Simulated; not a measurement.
# What PBE and r²SCAN cost for GaSi71N96

The system is a supercell of composition GaSi71N96 with a charge of +1 per cell. A run at the r²SCAN level (168 atoms, 1×1×1 k mesh) needed 60 s, on 8 threads of an Intel Xeon Platinum 8559C (Emerald Rapids).

Cell: 168 atoms, edges of 13.273, 13.273 and 11.705 Å, angles of 90°, 90° and 120°, 10.63 Å³ per atom. Single points with forces, run with an electronic-structure code. Settings: a 1×1×1 k mesh; spin-polarised; total moment held.
- PBE (plane waves to 420 eV with PAW (an earlier set); started from an earlier run): 22 s on 8 threads of an AMD EPYC 7R43 (Zen 3); gap 0.07 eV, largest force 0.011 eV/Å, net moment 2.00 μB
- r²SCAN (plane waves to 500 eV with PAW (an earlier set)): 60 s on 8 threads of an Intel Xeon Platinum 8559C (Emerald Rapids); gap 0.07 eV, largest force 0.297 eV/Å, net moment 2.00 μB

No cost ratio is given, since the runs differ in hardware and settings.

The r²SCAN run was launched with `dft run input.yaml --threads 8 --pin off --max-ram 19783MiB --backend cpu --events-out ev --progress --plain --runs-dir out`.

Times are wall-clock times, each measured once on a host shared with other jobs, which makes it rough. The times of the program are those of a development build of December 2026. With spin, its times can include a search for a lower state. Gaps lie between the cell's highest filled and lowest empty level on the k mesh. Results belong to these settings; their convergence is not shown here.
